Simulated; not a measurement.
# How long does r²SCAN take for GaSnH6O?

GaSnH6O has 9 atoms, and is taken here with a charge of +1 and with spin multiplicity 1. A run at the r²SCAN-D4/def2-SVP level (102 basis functions) needed 2.0 s, on 2 threads of an Intel Xeon Platinum 8259CL (Cascade Lake). Every run below took under ten seconds.

Neighbour distances: Sn–O 2.42 Å, Ga–O 1.99 Å, Sn–H 2.01 Å, O–H 0.96 Å. No bond of normal length joins its 5 pieces, which come within 0.84 Å. Single points, run with an electronic-structure code. Hardware for each run: 2 threads of an Intel Xeon Platinum 8259CL (Cascade Lake).

| Method | Basis | Energy (hartree) | HOMO–LUMO gap (eV) | Wall time | Notes |
| --- | --- | --- | --- | --- | --- |
| r²SCAN-D4 | def2-SVP (102 functions) | −2217.40989 | 2.91 | 2.0 s | no search from other starts; core potential |
| HF | STO-3G (56 functions) | −7941.15320 | – | 5.1 s |  |

No cost ratio is given, since the runs differ in settings.

The r²SCAN-D4/def2-SVP run was launched with `dft run input.yaml --threads 2 --pin off --max-ram 4350MiB --events-out events.jsonl --progress --plain --runs-dir runs`.

Each time is the wall time of a single run on a host shared with other jobs, which makes it rough. The program was a development build of December 2026, and later builds may differ in speed. Unless noted, its times include a search for a lower state from other starts. The results hold for the settings shown, and need not be converged.
